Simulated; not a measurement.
# Timings for C2HF3S: HF and r²SCAN

C2HF3S (SMILES FC=C(F)SF) has 7 atoms, and is taken here as neutral and with spin multiplicity 1. A run at the r²SCAN-D4/def2-SVP level (93 basis functions) took 2.1 s, on 1 thread of an Intel Xeon at 2.7 GHz. Every run below took under ten seconds.

Neighbour distances include: S–F 1.63 Å, C–S 1.76 Å, C–F 1.33 to 1.34 Å, C–C 1.33 Å. Single points, computed with an electronic-structure code. Each one ran with 1 thread of an Intel Xeon at 2.7 GHz.

| Method | Basis | Energy (hartree) | HOMO–LUMO gap (eV) | Wall time | Notes |
| --- | --- | --- | --- | --- | --- |
| r²SCAN-D4 | def2-SVP (93 functions) | −773.82533 | 2.89 | 2.1 s | no search from other starts |
| HF | STO-3G (35 functions) | −762.59065 | – | 0.28 s |  |

No cost ratio is given, since the runs differ in settings.

The r²SCAN-D4/def2-SVP run was launched with `dft run input.yaml --threads 1 --pin off --max-ram 2610MiB --events-out events.jsonl --progress --plain --runs-dir runs`.

Times are wall-clock times, each measured once on a host shared with other jobs, which makes it rough. The times of the program are those of a development build of December 2026. Unless noted, its times include a search for a lower state from other starts. The results hold for the settings shown, and need not be converged.
